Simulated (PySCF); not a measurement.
# C4H11NSi: results and run times by method

C4H11NSi (SMILES C=N[SiH2]CCC) has 17 atoms, and is taken here as neutral and with spin multiplicity 1. An NMR calculation at the PBE0/pcSseg-1 level (164 basis functions) took 43 s in PySCF, on 1 thread of an Intel Xeon at 2.5 GHz. Every run below took under five minutes.

Neighbour distances include: Si–N 1.76 Å, Si–C 1.88 Å, C–N 1.26 Å, C–C 1.52 to 1.53 Å. TDDFT calculation with polarisability, run with PySCF 2.14.0 (with in-house routines). Settings: def2-SVPD (212 functions); density fitting; continuum solvent, dichloromethane. CAM-B3LYP (6 singlets) took 78 s on 1 thread of an Intel Xeon at 2.5 GHz. Result: lowest singlet excitation 4.20 eV, HOMO–LUMO gap 8.90 eV.

The geometry is the same as above. NMR calculation, computed with PySCF 2.14.0 (with in-house routines). Settings: pcSseg-1 (164 functions); density fitting; continuum solvent, dichloromethane. PBE0 took 43 s on 1 thread of an Intel Xeon at 2.5 GHz. Result: mean C shielding 126.0 ppm, mean H shielding 28.07 ppm, HOMO–LUMO gap 6.35 eV.

Times are wall-clock times, each measured once on a shared host, where other jobs can slow it. The results hold for the settings shown, and need not be converged.
